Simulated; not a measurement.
# How long does PBE0 take for C4H12Al4Te4?

C4H12Al4Te4 has 24 atoms, and is taken here with a charge of +1 and with spin multiplicity 2. A run at the PBE0-D4/def2-SVP level (292 basis functions) finished in 1.7 min, on 4 threads of an Arm Neoverse V2. Every run below took under five minutes.

Neighbour distances: Al–Te 2.70 Å, Al–C 1.96 Å, C–H 1.11 Å. Single points, run with an electronic-structure code. Settings: def2-SVP (292 functions); unrestricted; no search from other starts; core potential. Hardware for each run: 4 threads of an Arm Neoverse V2.

| Method | Energy (hartree) | Wall time | Notes |
| --- | --- | --- | --- |
| PBE-D4 | −2200.44492 | 54 s | started from an earlier run |
| PBE0-D4 | −2200.64112 | 1.7 min |  |

No ratio is drawn from the two times, since the runs differ in settings.

The PBE0-D4 run was launched with `dft run in.yaml --threads 4 --pin off --events-out ev --progress --plain --max-ram 6963MiB`.

Times are wall-clock times, each measured once on a host shared with other jobs, which makes it rough. The times of the program are those of a development build of December 2026. The results hold for the settings shown, and need not be converged.
